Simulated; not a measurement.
# How long does PBE0 take for Cd7H20S7?

Cd7H20S7 has 34 atoms, and is taken here with a charge of −1 and with spin multiplicity 2. A run at the PBE0-D4/def2-TZVP level (659 basis functions) took 14 s, on one NVIDIA H100 GPU and 2 threads of an AMD EPYC 7R13 (Zen 3), building on an earlier run.

Neighbour distances include: Cd–Cd 3.20 to 3.59 Å, Cd–S 2.57 to 2.91 Å, Cd–H 1.70 to 1.92 Å, S–H 1.35 to 1.38 Å. No bond of normal length joins Cd7H16S6, H2S and H2, which come within 2.09 Å. Single points, computed with an electronic-structure code. Settings: def2-TZVP (659 functions); unrestricted; no search from other starts; density fitting; core potential; started from an earlier run. Hardware for each run: one NVIDIA H100 GPU and 2 threads of an AMD EPYC 7R13 (Zen 3).
- PBE-D4: 13 s; energy −3972.84387 hartree
- PBE0-D4: 14 s; energy −3973.02163 hartree

No cost ratio is given, because of a start from an earlier run.

The PBE0-D4 run was launched with `dft run in.yaml --threads 2 --pin off --events-out ev --progress --plain --max-ram 32768MiB --backend cuda --devices 0, --max-vram 18GiB`.

Times are wall-clock times, each measured once on a shared host, where other jobs can slow it. Other jobs may have used the GPU too. The times of the program are those of a development build of December 2026. The results hold for the settings shown, and need not be converged.
